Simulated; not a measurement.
What PBE and CCSD(T) cost for SnSiNH5O

SnSiNH5O (SMILES N[SiH]1[O][SnH2]1) has 9 atoms, and is taken here as neutral and with spin multiplicity 1. A run at the CCSD(T)/def2-TZVPP level (224 basis functions) finished in 87 s, on 4 threads of an Arm Neoverse V2. Every run below took under five minutes.

Neighbour distances include: Sn–Si 2.51 Å, Sn–O 2.16 Å, Si–O 1.60 Å, Si–N 1.68 Å. Single points, computed with an electronic-structure code. Settings: core potential. Each one ran with 4 threads of an Arm Neoverse V2.

Method     Basis                       Energy (hartree)  Correlation energy (hartree)  HOMO–LUMO gap (eV)  Dipole (D)  Wall time  Notes
PBE-D4     def2-TZVPP (224 functions)  −636.59867        –                             3.18                3.32        1.8 s      also forces
r²SCAN-D4  def2-TZVPP (224 functions)  −636.88415        –                             3.55                3.36        3.3 s      also forces
PBE0-D4    def2-TZVPP (224 functions)  −636.63397        –                             4.87                –           1.9 s
ωB97M-V    def2-TZVPP (224 functions)  −636.77320        –                             8.52                3.45        8.0 s      also forces
ωB97X-V    def2-TZVPP (224 functions)  −636.77949        –                             8.82                –           5.5 s
B2PLYP     def2-TZVPP (224 functions)  −636.47008        –                             –                   –           3.8 s      11 frozen orbitals
MP2        def2-QZVPP (416 functions)  −635.79114        −1.15891                      –                   –           12 s       11 frozen orbitals
CCSD(T)    def2-TZVPP (224 functions)  −635.56688        −0.95299                      –                   –           87 s       11 frozen orbitals

On like hardware and at like settings, r²SCAN-D4/def2-TZVPP took about 1.8 times as long as PBE-D4/def2-TZVPP, and ωB97M-V/def2-TZVPP about 4.5 times. No ratio to PBE-D4/def2-TZVPP is drawn for the other higher levels, since the runs differ in settings.

The CCSD(T)/def2-TZVPP run was launched with:
    dft run in.yaml --threads 4 --pin off --events-out ev --progress --plain --max-ram 10444MiB

Times are wall-clock times, each measured once on a host shared with other jobs, which makes it rough. The program was a development build of December 2026, and later builds may differ in speed. Unless noted, its times include a search for a lower state from other starts. The results hold for the settings shown, and need not be converged.
